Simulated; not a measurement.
# In7Sb8H24: results and run times by method

In7Sb8H24 has 39 atoms, and is taken here as neutral and with spin multiplicity 2. A run at the PBE0-D4/def2-SVP level (510 basis functions) needed 12 s, on one NVIDIA H100 GPU and 2 threads of an AMD EPYC 7R13 (Zen 3). Every run below took under a minute.

Neighbour distances: In–Sb 2.81 to 2.96 Å, Sb–H 1.72 Å, In–H 1.73 Å. Single points, computed with an electronic-structure code. Settings: def2-SVP (510 functions); unrestricted; no search from other starts; density fitting; core potential. Hardware for each run: one NVIDIA H100 GPU and 2 threads of an AMD EPYC 7R13 (Zen 3).
- PBE-D4 (started from an earlier run): 11 s; energy −3267.39317 hartree
- BHLYP-D4 (started from an earlier run): 13 s; energy −3266.39768 hartree
- PBE0-D4: 12 s; energy −3267.51763 hartree

No ratio to PBE-D4 is drawn for BHLYP-D4 or PBE0-D4, because of different settings or a start from an earlier run.

The PBE0-D4 run was launched with `dft run in.yaml --threads 2 --pin off --events-out ev --progress --plain --max-ram 32768MiB --backend cuda --devices 0, --max-vram 18GiB`.

Times are wall-clock times, each measured once on a host shared with other jobs, which makes it rough. Other jobs may have used the GPU too. The times of the program are those of a development build of December 2026. The results hold for the settings shown, and need not be converged.
